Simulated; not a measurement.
Timings for CH2CaNaS: HF and r²SCAN

CH2CaNaS has 6 atoms, and is taken here with a charge of −1 and with spin multiplicity 1. A run at the r²SCAN-D4/def2-SVPD level (108 basis functions) finished in 3.3 s, on 2 threads of an Arm Neoverse V2. Every run below took under ten seconds.

Neighbour distances include: Ca–S 3.42 Å, Na–Ca 2.90 Å, Na–S 2.79 Å, Ca–C 2.52 Å. Single points, computed with an electronic-structure code. Hardware for each run: 2 threads of an Arm Neoverse V2.

Method     Basis                      Energy (hartree)  Wall time  Notes
r²SCAN-D4  def2-SVPD (108 functions)  −1276.90648       3.3 s      no search from other starts
HF         STO-3G (38 functions)      −1261.26322       0.20 s

No cost ratio is given, since the runs differ in settings.

The r²SCAN-D4/def2-SVPD run was launched with:
    dft run input.yaml --threads 2 --pin off --max-ram 4350MiB --events-out events.jsonl --progress --plain --runs-dir runs

Each time is the wall time of a single run on a shared host, where other jobs can slow it. The times of the program are those of a development build of December 2026. Unless noted, its times include a search for a lower state from other starts. The results hold for the settings shown, and need not be converged.
